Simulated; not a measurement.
# BSi2H5Cl: results and run times by method

BSi2H5Cl has 9 atoms, and is taken here with a charge of +1 and with spin multiplicity 1. A run at the r²SCAN-D4/def2-SVP level (93 basis functions) finished in 6.0 s, on 1 thread of an AMD EPYC (Zen 3). Every run below took under ten seconds.

Neighbour distances include: Si–Si 2.34 Å, B–Si 1.94 Å, Cl–H 1.28 Å, Si–H 1.47 to 1.50 Å. No bond of normal length joins BSi2H4 and HCl, which come within 2.82 Å. Single points, run with an electronic-structure code. Each run used 1 thread of an AMD EPYC (Zen 3).
- r²SCAN-D4 (def2-SVP, 93 functions; no search from other starts): 6.0 s; energy −1066.17958 hartree, HOMO–LUMO gap 1.14 eV
- HF (STO-3G, 37 functions): 0.67 s; energy −1052.77616 hartree

No ratio is drawn from the two times, since the runs differ in settings.

The r²SCAN-D4/def2-SVP run was launched with `dft run input.yaml --threads 1 --pin off --max-ram 2610MiB --events-out events.jsonl --progress --plain --runs-dir runs`.

Times are wall-clock times, each measured once on a shared host, where other jobs can slow it. The program was a development build of December 2026, and later builds may differ in speed. Unless noted, its times include a search for a lower state from other starts. The results hold for the settings shown, and need not be converged.
